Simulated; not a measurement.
C2H6MoOS at 2 levels of theory: results, times and hardware

C2H6MoOS has 11 atoms, and is taken here as neutral and with spin multiplicity 1. A run at the r²SCAN-D4/def2-SVP level (121 basis functions) finished in 5.1 s, on 2 threads of an Arm Neoverse V1. Every run below took under ten seconds.

Neighbour distances include: Mo–S 2.13 Å, Mo–O 1.73 Å, Mo–C 2.12 Å, C–O 1.38 Å. Single points, run with an electronic-structure code. Each run used 2 threads of an Arm Neoverse V1.

Method     Basis                     Energy (hartree)  HOMO–LUMO gap (eV)  Wall time  Notes
r²SCAN-D4  def2-SVP (121 functions)  −621.11908        0.75                5.1 s      no search from other starts; core potential
HF         STO-3G (57 functions)     −4481.29782       –                   4.2 s

No cost ratio is given, since the runs differ in settings.

The r²SCAN-D4/def2-SVP run was launched with:
    dft run input.yaml --threads 2 --pin off --max-ram 5220MiB --events-out events.jsonl --progress --plain --runs-dir runs

Each time is the wall time of a single run on a shared host, where other jobs can slow it. The times of the program are those of a development build of December 2026. Unless noted, its times include a search for a lower state from other starts. The results hold for the settings shown, and need not be converged.
